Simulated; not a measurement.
# What PBE and r²SCAN cost for Zr2CrN2

The system is a crystal of composition Zr2CrN2. A run at the r²SCAN level (5 atoms, 14×14×14 k mesh) needed 90 s, on 1 thread of an Intel Xeon 6975P-C (Granite Rapids). Every run below took under five minutes.

Cell: 5 atoms, space group I4/mmm, edges of 6.514 Å, angles of 151.3°, 151.3° and 41°, 12.72 Å³ per atom. Single points with forces, stress and populations, computed with an electronic-structure code. Settings: a 14×14×14 k mesh; spin-polarised. Hardware for each run: 1 thread of an Intel Xeon 6975P-C (Granite Rapids).

| Method | Basis | Gap (eV) | Pressure (GPa) | Largest force (eV/Å) | Net moment (μB) | Wall time | Notes |
| --- | --- | --- | --- | --- | --- | --- | --- |
| PBE | PAW, 420 eV | none | 0.0 | 0.002 | 2.35 | 1.7 min | also bands on a path, DOS and Bader charges |
| r²SCAN | PAW, 500 eV | none | −0.6 | 0.236 | 2.39 | 90 s |  |

No ratio is drawn from the two times, since the runs differ in settings.

The r²SCAN run was launched with `dft run input.yaml --threads 1 --pin off --max-ram 2560MiB --backend cpu --events-out ev --progress --plain --runs-dir out`.

Each time is the wall time of a single run on a shared host, where other jobs can slow it. The times of the program are those of a development build of December 2026. With spin, its times can include a search for a lower state. Some runs may not have reached the lowest state. The results hold for the settings shown, and need not be converged.
